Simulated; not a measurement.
C2H7ClFNSi2: results and run times by method

C2H7ClFNSi2 (SMILES C=C[SiH](F)N[SiH2]Cl) has 14 atoms, and is taken here as neutral and with spin multiplicity 1. A run at the CCSD(T)/def2-TZVPP level (348 basis functions) finished in 14 s, on one NVIDIA H100 GPU and 2 threads of an AMD EPYC 7R13 (Zen 3). Every run below took under a minute.

Neighbour distances include: Si–Cl 2.06 Å, Si–F 1.60 Å, Si–N 1.71 to 1.72 Å, Si–C 1.84 Å. Single points, run with an electronic-structure code. Each one ran with one NVIDIA H100 GPU and 2 threads of an AMD EPYC 7R13 (Zen 3).

Method     Basis                       Energy (hartree)  Correlation energy (hartree)  HOMO–LUMO gap (eV)  Dipole (D)  Wall time  Notes
PBE-D4     def2-TZVPP (348 functions)  −1273.74965       –                             4.97                0.14        2.7 s      also forces
r²SCAN-D4  def2-TZVPP (348 functions)  −1274.30567       –                             5.48                0.15        2.9 s      also forces
PBE0-D4    def2-TZVPP (348 functions)  −1273.86028       –                             7.29                –           3.6 s
ωB97M-V    def2-TZVPP (348 functions)  −1274.36019       –                             11.63               0.17        3.7 s      also forces
ωB97X-V    def2-TZVPP (348 functions)  −1274.27225       –                             11.90               –           3.4 s
B2PLYP     def2-TZVPP (348 functions)  −1273.96854       –                             –                   –           3.0 s      19 frozen orbitals
MP2        def2-QZVPP (648 functions)  −1272.72787       −1.30446                      –                   –           4.5 s      19 frozen orbitals
CCSD(T)    def2-TZVPP (348 functions)  −1272.69824       −1.31734                      –                   –           14 s       19 frozen orbitals

No ratio to PBE-D4/def2-TZVPP is drawn for the higher levels, because of different settings or a GPU on a shared host.

The CCSD(T)/def2-TZVPP run was launched with:
    dft run in.yaml --threads 2 --pin off --events-out ev --progress --plain --max-ram 22528MiB --backend cuda --devices 0, --max-vram 18GiB

Each time is the wall time of a single run on a shared host, where other jobs can slow it. Other jobs may have used the GPU too. The program was a development build of December 2026, and later builds may differ in speed. Unless noted, its times include a search for a lower state from other starts. Results belong to these settings; their convergence is not shown here.
